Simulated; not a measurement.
SnGeH2O at 3 levels of theory: results, times and hardware

SnGeH2O (SMILES [O]1[GeH2][Sn]1) has 5 atoms, and is taken here as neutral and with spin multiplicity 1. A run at the CCSD(T)/def2-TZVPP level (157 basis functions) finished in 59 s, on 2 threads of an Arm Neoverse V1.

Neighbour distances: Sn–Ge 2.59 Å, Sn–O 2.03 Å, Ge–O 1.85 Å, Ge–H 1.55 Å. Single points, computed with an electronic-structure code. Settings: core potential. Hardware for each run: 2 threads of an Arm Neoverse V1.

Method   Basis                       Energy (hartree)  Correlation energy (hartree)  HOMO–LUMO gap (eV)  Dipole (D)  Wall time  Notes
PBE0     def2-TZVPD (168 functions)  −2367.43619       –                             3.14                2.88        5.1 s      also forces
CCSD(T)  def2-TZVPP (157 functions)  −2365.60316       −0.83110                      –                   –           59 s       14 frozen orbitals

No ratio is drawn from the two times, since the runs differ in settings.

Another geometry was used too. Neighbour distances: Sn–Ge 2.62 Å, Sn–O 1.90 Å, Ge–O 2.09 Å, Ge–H 1.55 Å. Single point, computed with an electronic-structure code. Settings: def2-SVP (82 functions); no search from other starts; core potential. r²SCAN-D4 took 1.5 s on 2 threads of an Arm Neoverse V1. Result: energy −2367.43036 hartree.

The CCSD(T)/def2-TZVPP run was launched with:
    dft run input.yaml --threads 2 --pin off --max-ram 4350MiB --events-out events.jsonl --progress --plain --runs-dir runs

Times are wall-clock times, each measured once on a shared host, where other jobs can slow it. The times of the program are those of a development build of December 2026. Unless noted, its times include a search for a lower state from other starts. The results hold for the settings shown, and need not be converged.
